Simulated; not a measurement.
# C10H6F12FeO6: results and run times by method

C10H6F12FeO6 has 35 atoms, and is taken here as neutral and with spin multiplicity 1. A run at the RPA@PBE/def2-SVP level (453 basis functions) needed 11 s, on one NVIDIA H100 GPU and 2 threads of an AMD EPYC 7R13 (Zen 3), building on an earlier run.

Neighbour distances include: Fe–O 1.87 to 2.05 Å, C–F 1.35 to 1.36 Å, C–O 1.28 Å, C–C 1.40 to 1.53 Å. Single points, run with an electronic-structure code. Settings: no search from other starts. Hardware for each run: one NVIDIA H100 GPU and 2 threads of an AMD EPYC 7R13 (Zen 3).

| Method | Basis | Energy (hartree) | Correlation energy (hartree) | HOMO–LUMO gap (eV) | Wall time | Notes |
| --- | --- | --- | --- | --- | --- | --- |
| PBE-D4 | def2-TZVP (949 functions) | −3296.69185 | – | 1.25 | 8.5 s | density fitting; started from an earlier run |
| revPBE-D4 | def2-TZVP (949 functions) | −3298.26359 | – | 1.26 | 9.0 s | density fitting; started from an earlier run |
| B97M-V | def2-TZVP (949 functions) | −3298.08354 | – | 1.85 | 15 s | density fitting; started from an earlier run |
| r²SCAN-D4 | def2-TZVP (949 functions) | −3298.01494 | – | 1.58 | 11 s | density fitting; started from an earlier run |
| HF | 6-31G (291 functions) | −3286.22000 | – | 10.49 | 5.5 s |  |
| B3LYP-D4 | 6-31G (291 functions) | −3297.35779 | – | 3.12 | 6.0 s |  |
| BHLYP-D4 | def2-TZVP (949 functions) | −3297.95876 | – | 6.33 | 8.5 s | density fitting; started from an earlier run |
| PBE0-D4 | def2-TZVP (949 functions) | −3296.63130 | – | 3.78 | 8.0 s | density fitting; started from an earlier run |
| MP2 | def2-SVP (453 functions) | −3290.26851 | −4.95004 | – | 9.5 s | 33 frozen orbitals; started from an earlier run |
| RPA@PBE | def2-SVP (453 functions) | −3292.31045 | −7.49496 | – | 11 s | 33 frozen orbitals; started from an earlier run |

No ratio to PBE-D4/def2-TZVP is drawn for the higher levels, because of different settings or a start from an earlier run. A busy host probably lengthened the run of HF/6-31G.

The RPA@PBE/def2-SVP run was launched with `dft run in.yaml --threads 2 --pin off --events-out ev --progress --plain --max-ram 22528MiB --backend cuda --devices 0, --max-vram 18GiB`.

Each time is the wall time of a single run on a host shared with other jobs, which makes it rough. Other jobs may have used the GPU too. The times of the program are those of a development build of December 2026. Results belong to these settings; their convergence is not shown here.
